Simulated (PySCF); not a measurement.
# C8H8: results and run times by method

C8H8 (SMILES C#CCCC=C=C=C) has 16 atoms, and is taken here as neutral and with spin multiplicity 1. An NMR calculation at the PBE0/pcSseg-1 level (176 basis functions) needed 23 s in PySCF, on 1 thread of an Arm Neoverse V2. Every run below took under a minute.

Neighbour distances: C–C 1.20 to 1.54 Å, C–H 1.05 to 1.09 Å. NMR calculations, run with PySCF 2.14.0 (with in-house routines). Settings: density fitting. Each run used 1 thread of an Arm Neoverse V2.

| Method | Basis | Mean C shielding (ppm) | Mean H shielding (ppm) | HOMO–LUMO gap (eV) | Wall time | Notes |
| --- | --- | --- | --- | --- | --- | --- |
| PBE0 | pcSseg-1 (176 functions) | 85.4 | 28.09 | 5.38 | 23 s | also field gradients and fields on a grid |
| X3LYP | pcSseg-1 (176 functions) | 80.7 | 28.23 | 5.13 | 22 s | also field gradients |
| ωB97X | 6-31G (88 functions) | 111.1 | 29.51 | 9.70 | 8.3 s |  |

No ratio to PBE0/pcSseg-1 is drawn for X3LYP/pcSseg-1 or ωB97X/6-31G, since the runs differ in settings.

Each time is the wall time of a single run on a host shared with other jobs, which makes it rough. Results belong to these settings; their convergence is not shown here.
